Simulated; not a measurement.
# Mg2Si30C32 at 2 levels of theory: results, times and hardware

The system is a supercell of composition Mg2Si30C32. A run at the HSE06 level (64 atoms, 1×1×1 shifted k mesh) finished in 10 s, on one NVIDIA H100 GPU and 4 threads of an AMD EPYC 7R13 (Zen 3). Every run below took under a minute.

Cell: 64 atoms, edges of 8.714 Å, angles of 90°, 10.34 Å³ per atom. Single point with forces, populations, fields on a grid and analysis of states, run with an electronic-structure code. Settings: plane waves to 420 eV with PAW; a 1×1×1 shifted k mesh; no spin polarisation; symmetry off. HSE06 took 10 s on one NVIDIA H100 GPU and 4 threads of an AMD EPYC 7R13 (Zen 3). Result: largest force 0.109 eV/Å.

At one k point in this cell, the results of HSE06 may be off.

Starting cell: 64 atoms, edges of 8.714 Å, angles of 90°, 10.34 Å³ per atom. Its atoms' positions may differ from those above. Relaxation of the atoms, run with an electronic-structure code. Further output: populations. Settings: plane waves to 420 eV with PAW; a 1×1×1 shifted k mesh; no spin polarisation; symmetry off. PBEsol took 3.9 s on one NVIDIA H100 GPU and 4 threads of an AMD EPYC 7R13 (Zen 3). Result: gap 0.12 eV.

The HSE06 run was launched with `dft run in.yaml --threads 4 --pin off --max-ram 42750MiB --runs-dir r --events-out ev --progress --plain --backend cuda --devices 0, --max-vram 37GiB`.

Each time is the wall time of a single run on a shared host, where other jobs can slow it. Other jobs may have used the GPU too. The program was a development build of December 2026, and later builds may differ in speed. Gaps lie between the cell's highest filled and lowest empty level on the k mesh. The 1×1×1 mesh is coarse, and a denser one would cost more. Results belong to these settings; their convergence is not shown here.
